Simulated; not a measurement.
# The cost of calculations on In7Ga9N16

The system is a periodic cell of composition In7Ga9N16. A run at the HSE06 level (96 atoms, 1×1×1 k mesh) finished in 53 s, on one NVIDIA GB300 GPU and 8 threads of an Arm Neoverse V2. Every run below took under a minute.

Cell: 96 atoms, space group P1, edges of 9.955, 11.598 and 10.839 Å, angles of 90°, 13.04 Å³ per atom. Single points with forces, populations and analysis of states, computed with an electronic-structure code. Settings: a 1×1×1 k mesh; no spin polarisation. Hardware for each run: one NVIDIA GB300 GPU and 8 threads of an Arm Neoverse V2.
- r²SCAN (plane waves to 500 eV with PAW): 6.4 s; gap 1.01 eV, largest force 0.214 eV/Å
- HSE06 (plane waves to 420 eV with PAW): 53 s; gap 1.84 eV, largest force 0.204 eV/Å

No cost ratio is given, since the runs differ in settings.

Each time is the wall time of a single run on a host shared with other jobs, which makes it rough. Other jobs may have used the GPU too. The times of the program are those of a development build of December 2026. Gaps are read on the k mesh, which can miss the band edges. The results hold for the settings shown, and need not be converged.
